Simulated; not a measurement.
# C6H8N2 at 2 levels of theory: results, times and hardware

C6H8N2 (SMILES C=C1C=CC(=N)CN1) has 16 atoms, and is taken here as neutral and with spin multiplicity 1. A run at the r²SCAN-D4/def2-SVP level (152 basis functions) finished in 4.2 s, on 2 threads of an Arm Neoverse V2. Every run below took under ten seconds.

Neighbour distances: C–N 1.27 to 1.44 Å, C–C 1.34 to 1.52 Å, N–H 1.01 to 1.02 Å, C–H 1.07 to 1.11 Å. Single points, computed with an electronic-structure code. Hardware for each run: 2 threads of an Arm Neoverse V2.
- r²SCAN-D4 (def2-SVP, 152 functions; no search from other starts): 4.2 s; energy −342.45944 hartree, HOMO–LUMO gap 2.81 eV
- HF (STO-3G, 48 functions): 0.32 s; energy −336.46745 hartree

No cost ratio is given, since the runs differ in settings.

The r²SCAN-D4/def2-SVP run was launched with `dft run input.yaml --threads 2 --pin off --max-ram 5220MiB --events-out events.jsonl --progress --plain --runs-dir runs`.

Times are wall-clock times, each measured once on a host shared with other jobs, which makes it rough. The times of the program are those of a development build of December 2026. Unless noted, its times include a search for a lower state from other starts. The results hold for the settings shown, and need not be converged.
